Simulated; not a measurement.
How long does B3LYP take for C2H10SiSn?

C2H10SiSn (SMILES C[SiH2][CH2][SnH3]) has 14 atoms, and is taken here as neutral and with spin multiplicity 1. A geometry optimisation at the B3LYP-D4/def2-SVP level (122 basis functions) finished in 43 s, on 2 threads of an Arm Neoverse N1.

Neighbour distances include: Sn–C 2.15 Å, Si–C 1.89 to 1.90 Å, Sn–H 1.66 to 1.67 Å, Si–H 1.47 Å. Single points, run with an electronic-structure code. Each one ran with 2 threads of an Arm Neoverse V2.

Method     Basis                     Energy (hartree)  Wall time  Notes
r²SCAN-D4  def2-SVP (122 functions)  −585.84139        2.1 s      no search from other starts; core potential
HF         STO-3G (56 functions)     −6329.58051       0.40 s

No ratio is drawn from the two times, since the runs differ in settings.

Neighbour distances at the start include: Sn–C 2.24 Å, Si–C 1.86 Å, Sn–H 1.69 to 1.79 Å, Si–H 1.44 to 1.50 Å. Geometry optimisation, run with an electronic-structure code. Settings: def2-SVP (122 functions); no search from other starts; core potential. B3LYP-D4 took 43 s on 2 threads of an Arm Neoverse N1. Result: energy −585.96355 hartree, dipole 0.65 D.

The B3LYP-D4/def2-SVP run was launched with:
    dft run input.yaml --threads 2 --pin off --max-ram 3072MiB --backend cpu --events-out ev --progress --plain --runs-dir out

Each time is the wall time of a single run on a host shared with other jobs, which makes it rough. The times of the program are those of a development build of December 2026. Unless noted, its times include a search for a lower state from other starts. Results belong to these settings; their convergence is not shown here.
